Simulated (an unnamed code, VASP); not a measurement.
# How long does r²SCAN take for YRu?

The system is a crystal of composition YRu. A run at the r²SCAN level (2 atoms, 10×10×10 k mesh) finished in 4.5 s in the unnamed code, on 2 threads of an Arm Neoverse V1.

Cell: 2 atoms, space group Pm-3m, edges of 3.404 Å, angles of 90°, 19.73 Å³ per atom. Single points with forces, stress and populations, computed with the unnamed code. Settings: a 10×10×10 k mesh; no spin polarisation. Each run used 2 threads of an Arm Neoverse V1.
- LDA (plane waves to 420 eV with PAW): 1.4 s; no gap, pressure −8.6 GPa
- PBEsol (plane waves to 420 eV with PAW): 1.4 s; no gap, pressure −5.1 GPa
- r²SCAN (plane waves to 500 eV with PAW; also fields on a grid): 4.5 s; no gap, pressure −1.5 GPa

No ratio to LDA is drawn for r²SCAN, since the runs differ in settings.

Starting cell: 2 atoms, space group Pm-3m, edges of 3.394 Å, angles of 90°, 19.55 Å³ per atom. Relaxation of cell and atoms, run with VASP 6.6.1. Settings: plane waves to 550 eV with PAW (Ru_pv, Y_sv); a 12×12×12 k mesh; no spin polarisation. Result: relaxed volume 19.53 Å³/atom, no gap.

The r²SCAN (unnamed code) run was launched with `dft run input.yaml --threads 2 --pin off --max-ram 2662MiB --backend cpu --events-out ev --progress --plain --runs-dir out`.

Times are wall-clock times, each measured once on a shared host, where other jobs can slow it. The unnamed code was a development build of December 2026, and later builds may differ in speed. Results belong to these settings; their convergence is not shown here.
